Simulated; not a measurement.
What PBE and r²SCAN cost for La2Ta2O

The system is a crystal of composition La2Ta2O. A run at the r²SCAN level (10 atoms, 8×8×2 k mesh) took 71 s, on 1 thread of an Intel Xeon Platinum 8259CL (Cascade Lake).

Cell: 10 atoms, space group P4/nmm, edges of 3.764, 3.764 and 18.186 Å, angles of 90°, 25.77 Å³ per atom. Single points with forces and stress, computed with an electronic-structure code. Settings: no spin polarisation. Each one ran with 1 thread of an Intel Xeon Platinum 8259CL (Cascade Lake).

Method  Basis        k mesh  Gap (eV)  Pressure (GPa)  Largest force (eV/Å)  Wall time
PBE     PAW, 420 eV  6×6×2   none      0.1             0.043                 25 s
r²SCAN  PAW, 500 eV  8×8×2   none      −0.7            0.198                 71 s

No cost ratio is given, since the runs differ in settings.

The r²SCAN run was launched with:
    dft run input.yaml --threads 1 --pin off --max-ram 2560MiB --backend cpu --events-out ev --progress --plain --runs-dir out

Each time is the wall time of a single run on a host shared with other jobs, which makes it rough. The times of the program are those of a development build of December 2026. Results belong to these settings; their convergence is not shown here.
